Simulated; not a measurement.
# What PBE and CCSD(T) cost for Pt2H2

Pt2H2 has 4 atoms, and is taken here with a charge of −1 and with spin multiplicity 2. A run at the CCSD(T)/def2-TZVPD level (104 basis functions) needed 61 s, on 4 threads of an Arm Neoverse V2, building on an earlier run. Every run below took under five minutes.

Neighbour distances: Pt–Pt 2.44 Å, Pt–H 1.51 Å. Single points, computed with an electronic-structure code. Settings: def2-TZVPD (104 functions); unrestricted; core potential. Hardware for each run: 4 threads of an Arm Neoverse V2.

| Method | Energy (hartree) | Correlation energy (hartree) | Wall time | Notes |
| --- | --- | --- | --- | --- |
| PBE-D4 | −240.03834 | – | 1.5 s | no search from other starts; started from an earlier run |
| r²SCAN-D4 | −240.04440 | – | 3.3 s | no search from other starts; started from an earlier run |
| PBE0-D4 | −239.91073 | – | 2.1 s |  |
| CCSD(T) | −238.89686 | −0.92058 | 61 s | no frozen orbitals; no search from other starts; started from an earlier run |

No ratio to PBE-D4 is drawn for r²SCAN-D4, PBE0-D4 or CCSD(T), because of different settings or a start from an earlier run. The highest filled level lies above zero in at least one run, where the extra charge is then held only by the finite basis.

The CCSD(T) run was launched with `dft run in.yaml --threads 4 --pin off --events-out ev --progress --plain --max-ram 3916MiB`.

Times are wall-clock times, each measured once on a shared host, where other jobs can slow it. The program was a development build of December 2026, and later builds may differ in speed. Unless noted, its times include a search for a lower state from other starts. Results belong to these settings; their convergence is not shown here.
